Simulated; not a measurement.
# The cost of calculations on TiSi15C15

The system is a supercell of composition TiSi15C15 with a charge of +2 per cell. A run at the HSE06 level (31 atoms, 1×1×1 shifted k mesh) needed 17 s, on 8 threads of an Intel Xeon Platinum 8259CL (Cascade Lake). Every run below took under a minute.

Cell: 31 atoms, edges of 7.586 Å, angles of 109.5°, 10.84 Å³ per atom. Single points with forces, computed with an electronic-structure code. Settings: no spin polarisation. Each one ran with 8 threads of an Intel Xeon Platinum 8259CL (Cascade Lake).
- LDA (plane waves to 420 eV with PAW (an earlier set); 1×1×1 shifted mesh): 1.9 s; gap 2.07 eV, largest force 0.306 eV/Å
- PBE (plane waves to 420 eV with PAW (an earlier set); 2×2×2 shifted mesh): 3.5 s; gap 1.51 eV, largest force 0.102 eV/Å
- r²SCAN (plane waves to 500 eV with PAW (an earlier set); 1×1×1 shifted mesh): 4.2 s; gap 2.38 eV, largest force 0.169 eV/Å
- HSE06 (plane waves to 420 eV with PAW (an earlier set); 1×1×1 shifted mesh): 17 s; largest force 0.375 eV/Å

On like hardware and at like settings, HSE06 took about 9.2 times as long as LDA. No ratio to LDA is drawn for r²SCAN, since the runs differ in settings. At one k point in this cell, the results of HSE06 may be off.

The HSE06 run was launched with `dft run input.yaml --threads 8 --pin off --max-ram 18841MiB --backend cpu --events-out ev --progress --plain --runs-dir out`.

Each time is the wall time of a single run on a host shared with other jobs, which makes it rough. The times of the program are those of a development build of December 2026. Gaps lie between the cell's highest filled and lowest empty level on the k mesh. The 1×1×1 mesh is coarse, and a denser one would cost more. Results belong to these settings; their convergence is not shown here.
